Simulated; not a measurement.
# What B3LYP and PBE0 cost for C2H10ClNSi2

C2H10ClNSi2 (SMILES C[Si]([SiH3])(Cl)CN) has 16 atoms, and is taken here as neutral and with spin multiplicity 1. A geometry optimisation at the PBE0-D4/6-31G* level (122 basis functions) took 71 s, on 2 threads of an Intel Xeon Platinum 8259CL (Cascade Lake). Every run below took under five minutes.

Neighbour distances at the start include: Si–Cl 2.02 Å, Si–Si 2.28 Å, Si–C 1.87 Å, C–N 1.48 Å. Geometry optimisations, computed with an electronic-structure code.
- B3LYP (STO-3G, 52 functions): 40 s on 1 thread of an Intel Xeon Platinum 8488C (Sapphire Rapids); energy −1162.85910 hartree, dipole 2.94 D
- PBE0-D4 (6-31G*, 122 functions): 71 s on 2 threads of an Intel Xeon Platinum 8259CL (Cascade Lake); energy −1175.62380 hartree, dipole 2.26 D

No cost ratio is given, since the runs differ in hardware and settings.

The PBE0-D4/6-31G* run was launched with `dft run input.yaml --threads 2 --pin off --max-ram 3072MiB --backend cpu --events-out ev --progress --plain --runs-dir out`.

Each time is the wall time of a single run on a host shared with other jobs, which makes it rough. The program was a development build of December 2026, and later builds may differ in speed. Unless noted, its times include a search for a lower state from other starts. Results belong to these settings; their convergence is not shown here.
